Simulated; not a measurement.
# CH3InO at 8 levels of theory: results, times and hardware

CH3InO has 6 atoms, and is taken here with a charge of +1 and with spin multiplicity 2. A run at the CCSD(T)/def2-TZVPP level (154 basis functions) finished in 2.2 min, on 2 threads of an Arm Neoverse V1. Every run below took under five minutes.

Neighbour distances: In–C 2.21 Å, C–O 1.21 Å, In–H 1.72 Å, C–H 1.12 Å. Single points, run with an electronic-structure code. Settings: unrestricted; core potential. Each run used 2 threads of an Arm Neoverse V1.

| Method | Basis | Energy (hartree) | Correlation energy (hartree) | Wall time | Notes |
| --- | --- | --- | --- | --- | --- |
| PBE-D4 | def2-TZVPP (154 functions) | −304.81493 | – | 3.3 s |  |
| r²SCAN-D4 | def2-TZVPP (154 functions) | −304.94872 | – | 8.0 s |  |
| B3LYP-D4 | def2-TZVPP (154 functions) | −305.01126 | – | 4.0 s |  |
| PBE0-D4 | def2-TZVPP (154 functions) | −304.80637 | – | 4.0 s |  |
| ωB97M-V | def2-TZVPP (154 functions) | −304.83699 | – | 16 s |  |
| B2PLYP | def2-TZVPP (154 functions) | −304.63563 | – | 8.5 s | 6 frozen orbitals |
| MP2 | def2-QZVPP (286 functions) | −304.23457 | −0.84021 | 34 s | 6 frozen orbitals |
| CCSD(T) | def2-TZVPP (154 functions) | −304.07049 | −0.68274 | 2.2 min | 6 frozen orbitals |

No ratio to PBE-D4/def2-TZVPP is drawn for the higher levels, because of different settings or searches for a lower state.

The CCSD(T)/def2-TZVPP run was launched with `dft run in.yaml --threads 2 --pin off --events-out ev --progress --plain --max-ram 4352MiB`.

Each time is the wall time of a single run on a shared host, where other jobs can slow it. The times of the program are those of a development build of December 2026. Unless noted, its times include a search for a lower state from other starts. The results hold for the settings shown, and need not be converged.
